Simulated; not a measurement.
KBiF6 at 2 levels of theory: results, times and hardware

The system is a crystal of composition KBiF6. A run at the r²SCAN level (16 atoms, 4×4×2 k mesh) finished in 52 s, on 1 thread of an Arm Neoverse V2. Every run below took under a minute.

Cell: 16 atoms, space group P-4c2, edges of 5.451, 5.451 and 10.126 Å, angles of 90°, 18.81 Å³ per atom. Single points with forces, stress, populations and field gradients, run with an electronic-structure code. Settings: a 4×4×2 k mesh; no spin polarisation. Each run used 1 thread of an Arm Neoverse V2.

Method  Basis        Gap (eV)  Pressure (GPa)  Largest force (eV/Å)  Wall time
PBE     PAW, 420 eV  2.69      −1.1            0.396                 26 s
r²SCAN  PAW, 500 eV  3.24      −4.4            0.862                 52 s

No ratio is drawn from the two times, since the runs differ in settings.

The r²SCAN run was launched with:
    dft run input.yaml --threads 1 --pin off --max-ram 2560MiB --backend cpu --events-out ev --progress --plain --runs-dir out

Each time is the wall time of a single run on a host shared with other jobs, which makes it rough. The times of the program are those of a development build of December 2026. Gaps are read on the k mesh, which can miss the band edges. Results belong to these settings; their convergence is not shown here.
